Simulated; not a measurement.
# How long does r²SCAN take for Ba3Al2Sn2?

The system is a crystal of composition Ba3Al2Sn2. A relaxation of cell and atoms at the r²SCAN level (7 atoms, 6×6×6 k mesh) needed 85 s, on 2 threads of an Intel Xeon 6975P-C (Granite Rapids).

Starting cell: 7 atoms, space group Immm, edges of 10.888 Å, angles of 155.6°, 152.2° and 37.3°, 35.41 Å³ per atom. Relaxations of cell and atoms, computed with an electronic-structure code. Settings: no spin polarisation.

| Method | Basis | k mesh | Relaxed volume (Å³/atom) | Gap (eV) | Wall time | Hardware |
| --- | --- | --- | --- | --- | --- | --- |
| PBE | PAW, 420 eV | 12×12×12 | 36.18 | none | 16 min | 1 thread, Intel Xeon Platinum 8259CL (Cascade Lake) |
| r²SCAN | PAW (an earlier set), 500 eV | 6×6×6 | 36.07 | none | 85 s | 2 threads, Intel Xeon 6975P-C (Granite Rapids) |

No ratio is drawn from the two times, since the runs differ in hardware and settings.

The r²SCAN run was launched with `dft run input.yaml --threads 2 --pin off --max-ram 5632MiB --backend cpu --events-out ev --progress --plain --runs-dir out`.

Each time is the wall time of a single run on a shared host, where other jobs can slow it. The program was a development build of December 2026, and later builds may differ in speed. The results hold for the settings shown, and need not be converged.
